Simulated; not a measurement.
# C3H5LiZn: results and run times by method

C3H5LiZn has 10 atoms, and is taken here as neutral and with spin multiplicity 1. A run at the r²SCAN-D4/def2-SVP level (107 basis functions) took 2.3 s, on 2 threads of an Arm Neoverse V1.

Neighbour distances: Li–Zn 2.49 Å, C–C 1.49 to 1.51 Å, Li–C 1.96 Å, C–H 1.08 to 1.10 Å. Single points, run with an electronic-structure code. Hardware for each run: 2 threads of an Arm Neoverse V1.

| Method | Basis | Energy (hartree) | Wall time | Notes |
| --- | --- | --- | --- | --- |
| r²SCAN-D4 | def2-SVP (107 functions) | −1903.72082 | 2.3 s | no search from other starts |
| HF | STO-3G (43 functions) | −1879.62644 | 1.1 s |  |

No cost ratio is given, since the runs differ in settings.

The r²SCAN-D4/def2-SVP run was launched with `dft run input.yaml --threads 2 --pin off --max-ram 4350MiB --events-out events.jsonl --progress --plain --runs-dir runs`.

Each time is the wall time of a single run on a shared host, where other jobs can slow it. The program was a development build of December 2026, and later builds may differ in speed. Unless noted, its times include a search for a lower state from other starts. The results hold for the settings shown, and need not be converged.
